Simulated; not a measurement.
How long does CCSDT(Q) take for CH3Ta?

CH3Ta has 5 atoms, and is taken here with a charge of +1 and with spin multiplicity 6, which need not be its ground state. A run at the CCSDT(Q)/def2-SVP level (61 basis functions) took 29 s, on one NVIDIA H100 GPU and 2 threads of an AMD EPYC 7R13 (Zen 3). Every run below took under five minutes.

Neighbour distances: Ta–C 2.14 Å, C–H 1.10 to 1.11 Å. Single points, computed with an electronic-structure code. Settings: def2-SVP (61 functions); core potential.

Method    Energy (hartree)  Correlation energy (hartree)  Wall time  Hardware                                            Notes
LDA       −95.83076         –                             5.5 s      1 thread, AMD EPYC 7R13 (Zen 3)                     unrestricted
PBE       −96.33681         –                             14 s       1 thread, AMD EPYC 7R13 (Zen 3)                     unrestricted
r²SCAN    −96.38552         –                             29 s       1 thread, AMD EPYC 7R13 (Zen 3)                     unrestricted; also forces
HF        −95.58063         –                             2.2 s      1 thread, AMD EPYC 7R13 (Zen 3)                     unrestricted
B3LYP     −96.39132         –                             12 s       1 thread, AMD EPYC 7R13 (Zen 3)                     unrestricted
PBE0      −96.31664         –                             16 s       1 thread, AMD EPYC 7R13 (Zen 3)                     unrestricted; also forces
ωB97M-V   −96.25079         –                             90 s       1 thread, AMD EPYC 7R13 (Zen 3)                     unrestricted; also forces
B2PLYP    −96.13006         –                             16 s       1 thread, AMD EPYC 7R13 (Zen 3)                     5 frozen orbitals; unrestricted
RPA@PBE   −95.90319         −0.34159                      16 s       1 thread, AMD EPYC 7R13 (Zen 3)                     5 frozen orbitals; unrestricted
CCSD(T)   −95.76801         −0.19401                      60 s       1 thread, AMD EPYC 7R13 (Zen 3)                     5 frozen orbitals; restricted open-shell; also forces
CCSDT(Q)  −95.77261         −0.19198                      29 s       1 × NVIDIA H100 + 2 threads, AMD EPYC 7R13 (Zen 3)  5 frozen orbitals; unrestricted

No ratio to PBE is drawn for the higher levels, because of different hardware or settings or searches for a lower state.

The CCSDT(Q) run was launched with:
    dft run in.yaml --threads 2 --pin off --events-out ev --progress --plain --max-ram 24576MiB --backend cuda --devices 0, --max-vram 18GiB

Times are wall-clock times, each measured once on a host shared with other jobs, which makes it rough. Other jobs may have used the GPU too. The program was a development build of December 2026, and later builds may differ in speed. Unless noted, its times include a search for a lower state from other starts. The results hold for the settings shown, and need not be converged.
